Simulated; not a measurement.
Zr4: results and run times by method

Zr4 has 4 atoms, and is taken here as neutral and with spin multiplicity 1. A run at the CCSD(T)/def2-TZVP level (160 basis functions) took 3.3 min, on 4 threads of an Arm Neoverse V2, building on an earlier run. Every run below took under five minutes.

Neighbour distances: Zr–Zr 2.63 to 2.73 Å. Single points, run with an electronic-structure code. Settings: def2-TZVP (160 functions); no search from other starts; core potential; started from an earlier run. Hardware for each run: 4 threads of an Arm Neoverse V2.

Method     Energy (hartree)  Correlation energy (hartree)  HOMO–LUMO gap (eV)  Wall time  Notes
PBE-D4     −188.04453        –                             0.12                3.7 s      also forces
r²SCAN-D4  −188.02216        –                             0.38                8.0 s
BHLYP-D4   −187.49598        –                             3.04                11 s
HSE06-D4   −187.88286        –                             0.86                4.5 s
PBE0-D4    −187.88118        –                             1.59                9.5 s
CCSD(T)    −187.09003        −1.42037                      –                   3.3 min    no frozen orbitals

No ratio to PBE-D4 is drawn for the higher levels, since the runs differ in settings. The T1 diagnostic reaches 0.069, so coupled cluster is less dependable here than usual.

The CCSD(T) run was launched with:
    dft run in.yaml --threads 4 --pin off --events-out ev --progress --plain --max-ram 3916MiB

Each time is the wall time of a single run on a shared host, where other jobs can slow it. The times of the program are those of a development build of December 2026. The results hold for the settings shown, and need not be converged.
